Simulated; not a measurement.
# How long does PBE0 take for C6H16GeO2?

C6H16GeO2 has 25 atoms, and is taken here with a charge of −1 and with spin multiplicity 2. A run at the PBE0-D4/def2-TZVP level (392 basis functions) finished in 8.6 s, on one NVIDIA H100 GPU and 2 threads of an AMD EPYC 7R13 (Zen 3). Every run below took under ten seconds.

Neighbour distances include: Ge–O 1.80 Å, C–O 1.44 Å, C–C 1.53 Å, Ge–H 1.55 Å. Single points, computed with an electronic-structure code. Settings: def2-TZVP (392 functions); unrestricted; no search from other starts. Each one ran with one NVIDIA H100 GPU and 2 threads of an AMD EPYC 7R13 (Zen 3).
- PBE-D4 (started from an earlier run): 8.0 s; energy −2465.05289 hartree
- HF (started from an earlier run): 6.5 s; energy −2461.67781 hartree
- PBE0-D4: 8.6 s; energy −2465.13516 hartree

No ratio to PBE-D4 is drawn for PBE0-D4, since the runs differ in settings. The highest filled level lies above zero in at least one run, where the extra charge is then held only by the finite basis.

The PBE0-D4 run was launched with `dft run in.yaml --threads 2 --pin off --events-out ev --progress --plain --max-ram 22528MiB --backend cuda --devices 0, --max-vram 18GiB`.

Each time is the wall time of a single run on a host shared with other jobs, which makes it rough. Other jobs may have used the GPU too. The times of the program are those of a development build of December 2026. Results belong to these settings; their convergence is not shown here.
